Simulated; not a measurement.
# What HF and r²SCAN cost for AlPNH6

AlPNH6 (SMILES [NH3+][PH][AlH2]) has 9 atoms, and is taken here with a charge of +1 and with spin multiplicity 1. A run at the r²SCAN-D4/def2-SVP level (80 basis functions) needed 1.3 s, on 2 threads of an Arm Neoverse V1.

Neighbour distances include: Al–P 2.30 Å, P–N 2.02 Å, P–H 1.41 Å, Al–H 1.55 to 1.58 Å. Single points, run with an electronic-structure code. Each run used 2 threads of an Arm Neoverse V1.

| Method | Basis | Energy (hartree) | Wall time | Notes |
| --- | --- | --- | --- | --- |
| r²SCAN-D4 | def2-SVP (80 functions) | −641.53922 | 1.3 s | no search from other starts |
| HF | STO-3G (29 functions) | −632.95340 | 0.10 s |  |

No ratio is drawn from the two times, since the runs differ in settings.

The r²SCAN-D4/def2-SVP run was launched with `dft run input.yaml --threads 2 --pin off --max-ram 4350MiB --events-out events.jsonl --progress --plain --runs-dir runs`.

Each time is the wall time of a single run on a shared host, where other jobs can slow it. The times of the program are those of a development build of December 2026. Unless noted, its times include a search for a lower state from other starts. The results hold for the settings shown, and need not be converged.
